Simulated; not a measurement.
# What SVWN5 and MP2 cost for C2H6BNO2

C2H6BNO2 (SMILES C=NO.[BH3-]C#[O+]) has 12 atoms, and is taken here as neutral and with spin multiplicity 1. A run at the MP2/aug-pcseg-1 level (192 basis functions) finished in 9.3 s, on 1 thread of an Intel Xeon at 2.7 GHz. Every run below took under a minute.

Neighbour distances include: N–O 1.39 Å, C–O 1.14 Å, C–N 1.26 Å, B–C 1.47 Å. No bond of normal length joins CH3NO and CH3BO, which come within 2.08 Å. Single points, computed with an electronic-structure code. Each one ran with 1 thread of an Intel Xeon at 2.7 GHz.

| Method | Basis | Energy (hartree) | Correlation energy (hartree) | Wall time | Notes |
| --- | --- | --- | --- | --- | --- |
| SVWN5 | def2-SVP (114 functions) | −307.00629 | – | 1.5 s |  |
| B97M-V | aug-pcseg-1 (192 functions) | −309.67044 | – | 20 s |  |
| HF | def2-SVP (114 functions) | −307.73380 | – | 1.4 s |  |
| CAM-B3LYP-D3(BJ) | aug-pcseg-1 (192 functions) | −309.60624 | – | 12 s |  |
| HSE06-D4 | aug-pcseg-1 (192 functions) | −309.36556 | – | 7.8 s |  |
| revPBE0-D4 | aug-pcseg-1 (192 functions) | −309.59982 | – | 10 s |  |
| MP2 | aug-pcseg-1 (192 functions) | −308.84870 | −0.93164 | 9.3 s | 6 frozen orbitals |

On like hardware and at like settings, HSE06-D4/aug-pcseg-1 took about 0.39 times as long as B97M-V/aug-pcseg-1, and MP2/aug-pcseg-1 about 0.46 times. A ratio under one can come from fewer iterations or a quieter host.

The MP2/aug-pcseg-1 run was launched with `dft run in.yaml --threads 1 --pin off --max-ram 2610MiB --events-out events.jsonl --progress --plain --runs-dir runs`.

Each time is the wall time of a single run on a host shared with other jobs, which makes it rough. The program was a development build of December 2026, and later builds may differ in speed. Unless noted, its times include a search for a lower state from other starts. The results hold for the settings shown, and need not be converged.
